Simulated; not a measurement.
Sr4O4: results and run times by method

Sr4O4 has 8 atoms, and is taken here with a charge of −1 and with spin multiplicity 2. A run at the PBE-QIDH/def2-TZVPD level (292 basis functions) needed 54 s, on 4 threads of an AMD EPYC 7R43 (Zen 3), building on an earlier run.

Neighbour distances: Sr–Sr 4.09 to 4.11 Å, Sr–O 2.21 Å. Single points, run with an electronic-structure code. Settings: def2-TZVPD (292 functions); unrestricted; no search from other starts; core potential; started from an earlier run. Hardware for each run: 4 threads of an AMD EPYC 7R43 (Zen 3).

Method     Energy (hartree)  Wall time  Notes
PBE-D4     −423.90262        18 s       also forces
r²SCAN-D4  −424.10041        32 s
B3LYP-D4   −424.24177        34 s
PBE0-D4    −423.82213        38 s
PBE-QIDH   −423.55706        54 s       4 frozen orbitals

No ratio to PBE-D4 is drawn for the higher levels, since the runs differ in settings. The highest filled level lies above zero in at least one run, where the extra charge is then held only by the finite basis.

The PBE-QIDH run was launched with:
    dft run in.yaml --threads 4 --pin off --events-out ev --progress --plain --max-ram 4787MiB

Times are wall-clock times, each measured once on a shared host, where other jobs can slow it. The times of the program are those of a development build of December 2026. Results belong to these settings; their convergence is not shown here.
